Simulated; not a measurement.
# How long does MP2 take for C2H3CdN?

C2H3CdN has 7 atoms, and is taken here with a charge of +1 and with spin multiplicity 2. A run at the MP2/def2-SVP level (88 basis functions) needed 5.0 s, on 4 threads of an Arm Neoverse V2.

Neighbour distances: Cd–C 2.08 to 2.10 Å, C–N 1.18 Å, C–H 1.11 Å. Single points, run with an electronic-structure code. Settings: unrestricted; core potential. Each run used 4 threads of an Arm Neoverse V2.

| Method | Basis | Energy (hartree) | Correlation energy (hartree) | Wall time | Notes |
| --- | --- | --- | --- | --- | --- |
| PBE-D4 | def2-TZVP (151 functions) | −300.02828 | – | 2.0 s | no search from other starts; started from an earlier run |
| r²SCAN-D4 | def2-TZVP (151 functions) | −300.16487 | – | 4.8 s | no search from other starts; started from an earlier run |
| PBE0-D4 | def2-TZVP (151 functions) | −300.01017 | – | 3.8 s | no search from other starts; started from an earlier run |
| MP2 | def2-SVP (88 functions) | −298.96091 | −0.66918 | 5.0 s | 7 frozen orbitals; also forces |

No ratio to PBE-D4/def2-TZVP is drawn for r²SCAN-D4/def2-TZVP, PBE0-D4/def2-TZVP or MP2/def2-SVP, because of different settings or a start from an earlier run.

The MP2/def2-SVP run was launched with `dft run in.yaml --threads 4 --pin off --events-out ev --progress --plain --max-ram 3916MiB`.

Each time is the wall time of a single run on a host shared with other jobs, which makes it rough. The times of the program are those of a development build of December 2026. Unless noted, its times include a search for a lower state from other starts. Results belong to these settings; their convergence is not shown here.
